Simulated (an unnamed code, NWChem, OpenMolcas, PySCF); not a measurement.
Timings for GeSiH4O2: CCSD(T) and more

GeSiH4O2 (SMILES [OH][Ge][O][SiH3]) has 8 atoms, and is taken here as neutral and with spin multiplicity 1. A run at the CCSD(T)/def2-SVP level (98 basis functions) needed 40 s in the unnamed code, on 1 thread of an Arm Neoverse V1.

Neighbour distances: Ge–O 1.77 to 1.80 Å, Si–O 1.64 Å, Si–H 1.49 Å, O–H 0.96 Å. Single points, run with the unnamed code. Settings: def2-SVP (98 functions). Each run used 1 thread of an Arm Neoverse V1.

Method   Energy (hartree)  Correlation energy (hartree)  HOMO–LUMO gap (eV)  Wall time  Notes
BLYP     −2518.98828       –                             4.05                8.1 s
SVWN5    −2513.56181       –                             4.02                5.1 s
r²SCAN   −2518.85096       –                             4.42                16 s
HF       −2515.96532       –                             11.80               3.6 s
B3LYP    −2519.02826       –                             5.64                9.9 s
PBE0     −2518.40937       –                             6.05                9.9 s
ωB97M-V  −2518.77605       –                             10.29               96 s
B2PLYP   −2518.32763       –                             –                   15 s       16 frozen orbitals
MP2      −2516.64870       −0.68339                      –                   4.8 s      16 frozen orbitals
RPA@PBE  −2516.96841       −1.06337                      –                   15 s       16 frozen orbitals
CCSD(T)  −2516.69156       −0.72624                      –                   40 s       16 frozen orbitals

At the same numerical settings on the same kind of machine, ωB97M-V took about 12 times as long as BLYP, B2PLYP about 1.9 times and MP2 about 0.59 times. A ratio under one can come from fewer iterations or a quieter host. No ratio to BLYP is drawn for RPA@PBE or CCSD(T), because of different settings or searches for a lower state. MP2 gives 94 % of the correlation energy of CCSD(T).

The geometry is the same as above. Single points, run with OpenMolcas 26.06. Settings: def2-SVP (98 functions). Each one ran with 1 thread of an Intel Xeon 6975P-C (Granite Rapids).

Method   Energy (hartree)  Correlation energy (hartree)  HOMO–LUMO gap (eV)  Dipole (D)  Notes
PBE      −2518.33034       –                             4.05                0.57        also forces
r²SCAN   −2518.85084       –                             4.42                0.63        also forces
HF       −2515.96532       –                             11.80               0.94        also forces
B3LYP    −2519.02826       –                             5.64                0.63        also forces
B2PLYP   −2518.32763       –                             –                   –           16 frozen orbitals
MP2      −2516.64870       −0.68339                      –                   –           16 frozen orbitals
CCSD(T)  −2516.69156       −0.72624                      –                   –           16 frozen orbitals; Cholesky decomposition

The geometry is the same as above. Single points, computed with PySCF 2.14.0. Each one ran with 1 thread of an Arm Neoverse V2.

Method  Basis                     Energy (hartree)  Correlation energy (hartree)  HOMO–LUMO gap (eV)  Dipole (D)  Notes
BP86    6-311G** (130 functions)  −2519.74409       –                             4.05                0.75        also forces
HF      def2-SVP (98 functions)   −2515.96532       –                             11.80               0.94        also forces
PBE0    def2-SVP (98 functions)   −2518.40937       –                             6.05                0.67        also forces
B2PLYP  6-31G* (86 functions)     −2518.48194       –                             –                   –           16 frozen orbitals
MP2     3-21G (61 functions)      −2504.40820       −0.33941                      –                   –           16 frozen orbitals; also forces

The geometry is the same as above. Single points, computed with NWChem 7.3.0. Settings: def2-SVP (98 functions). Hardware for each run: 1 thread of an AMD EPYC 7R43 (Zen 3).

Method   Energy (hartree)  Correlation energy (hartree)  HOMO–LUMO gap (eV)  Dipole (D)  Notes
PBE      −2518.33035       –                             4.05                0.57        also forces
HF       −2515.96532       –                             11.80               0.94        also forces
PBE0     −2518.40937       –                             6.05                0.67        also forces
MP2      −2516.64870       −0.68339                      –                   –           16 frozen orbitals; also forces
CCSD(T)  −2516.69156       −0.72624                      –                   –           16 frozen orbitals

At the same numerical settings on the same kind of machine, PBE0 took about as long as PBE. No ratio to PBE is drawn for MP2 or CCSD(T), since the runs differ in settings. MP2 gives 94 % of the correlation energy of CCSD(T).

The CCSD(T)/def2-SVP (unnamed code) run was launched with:
    dft run molecule.yaml --threads 1 --pin off --max-ram 3480MiB --events-out events.jsonl --progress --plain --runs-dir runs

Times are wall-clock times, each measured once on a shared host, where other jobs can slow it. The unnamed code was a development build of December 2026, and later builds may differ in speed. Unless noted, its times include a search for a lower state from other starts. Results belong to these settings; their convergence is not shown here.
